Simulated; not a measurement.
Timings for CH4F3GaO: r²SCAN, CCSD(T) and more

CH4F3GaO (SMILES [OH2+][Ga-]([F])([F])[CH2]F) has 10 atoms, and is taken here as neutral and with spin multiplicity 1. A run at the CCSD(T)/def2-SVP level (122 basis functions) finished in 34 s, on 2 threads of an Arm Neoverse V1. Every run below took under a minute.

Neighbour distances include: Ga–F 1.77 Å, Ga–O 2.09 Å, Ga–C 1.97 Å, C–F 1.38 Å. Single points, run with an electronic-structure code. Each one ran with 2 threads of an Arm Neoverse V1.

Method   Basis                       Energy (hartree)  Correlation energy (hartree)  Wall time  Notes
MP2      def2-TZVPP (259 functions)  −2338.32359       −1.40647                      8.7 s      14 frozen orbitals
CCSD(T)  def2-SVP (122 functions)    −2337.29585       −1.14704                      34 s       14 frozen orbitals

No cost ratio is given, since the runs differ in settings.

Another geometry was used too. Neighbour distances include: Ga–F 1.77 Å, Ga–O 2.16 Å, Ga–C 2.04 Å, C–F 1.38 Å. Single point, computed with an electronic-structure code. Settings: def2-SVP (122 functions); no search from other starts. r²SCAN-D4 took 2.4 s on 2 threads of an Arm Neoverse V1. Result: energy −2339.45345 hartree, HOMO–LUMO gap 6.36 eV.

The CCSD(T)/def2-SVP run was launched with:
    dft run input.yaml --threads 2 --pin off --max-ram 5220MiB --events-out events.jsonl --progress --plain --runs-dir runs

Each time is the wall time of a single run on a host shared with other jobs, which makes it rough. The program was a development build of December 2026, and later builds may differ in speed. Unless noted, its times include a search for a lower state from other starts. Results belong to these settings; their convergence is not shown here.
